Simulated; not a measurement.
# Timings for C2H5AlB: HF and r²SCAN

C2H5AlB (SMILES [AlH2][CH]1B[CH+]1) has 9 atoms, and is taken here with a charge of +1 and with spin multiplicity 1. A run at the r²SCAN-D4/def2-SVP level (85 basis functions) finished in 2.5 s, on 2 threads of an Intel Xeon at 2.5 GHz (Skylake/Cascade Lake).

Neighbour distances include: Al–C 2.25 Å, C–C 1.36 Å, B–C 1.47 to 1.56 Å, Al–H 1.53 Å. Single points, run with an electronic-structure code. Each run used 2 threads of an Intel Xeon at 2.5 GHz (Skylake/Cascade Lake).

| Method | Basis | Energy (hartree) | Wall time | Notes |
| --- | --- | --- | --- | --- |
| r²SCAN-D4 | def2-SVP (85 functions) | −345.88685 | 2.5 s | no search from other starts |
| HF | STO-3G (29 functions) | −340.83856 | 0.49 s |  |

No ratio is drawn from the two times, since the runs differ in settings.

The r²SCAN-D4/def2-SVP run was launched with `dft run input.yaml --threads 2 --pin off --max-ram 4350MiB --events-out events.jsonl --progress --plain --runs-dir runs`.

Each time is the wall time of a single run on a shared host, where other jobs can slow it. The program was a development build of December 2026, and later builds may differ in speed. Unless noted, its times include a search for a lower state from other starts. The results hold for the settings shown, and need not be converged.
